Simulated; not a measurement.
Timings for C6H5FO2: r²SCAN, CCSD(T) and more

C6H5FO2 (SMILES Cc1ccoc1C(=O)F) has 14 atoms, and is taken here as neutral and with spin multiplicity 1. A run at the CCSD(T)/def2-SVP level (151 basis functions) needed 63 s, on 4 threads of an Arm Neoverse V1. Every run below took under five minutes.

Neighbour distances: C–F 1.34 Å, C–O 1.19 to 1.36 Å, C–C 1.37 to 1.49 Å, C–H 1.09 to 1.10 Å. Single points, run with an electronic-structure code. Hardware for each run: 4 threads of an Arm Neoverse V1.

Method   Basis                       Energy (hartree)  Correlation energy (hartree)  Wall time  Notes
MP2      def2-TZVPP (349 functions)  −481.11710        −1.65372                      13 s       9 frozen orbitals
CCSD(T)  def2-SVP (151 functions)    −480.31652        −1.41309                      63 s       9 frozen orbitals

No ratio is drawn from the two times, since the runs differ in settings.

Another geometry was used too. Neighbour distances: C–F 1.37 Å, C–O 1.19 to 1.36 Å, C–C 1.37 to 1.48 Å, C–H 1.07 to 1.09 Å. Single point, computed with an electronic-structure code. Settings: def2-SVP (151 functions); no search from other starts. r²SCAN-D4 took 2.2 s on 4 threads of an Arm Neoverse V1. Result: energy −481.32981 hartree.

The CCSD(T)/def2-SVP run was launched with:
    dft run input.yaml --threads 4 --pin off --max-ram 7830MiB --events-out events.jsonl --progress --plain --runs-dir runs

Each time is the wall time of a single run on a host shared with other jobs, which makes it rough. The times of the program are those of a development build of December 2026. Unless noted, its times include a search for a lower state from other starts. Results belong to these settings; their convergence is not shown here.
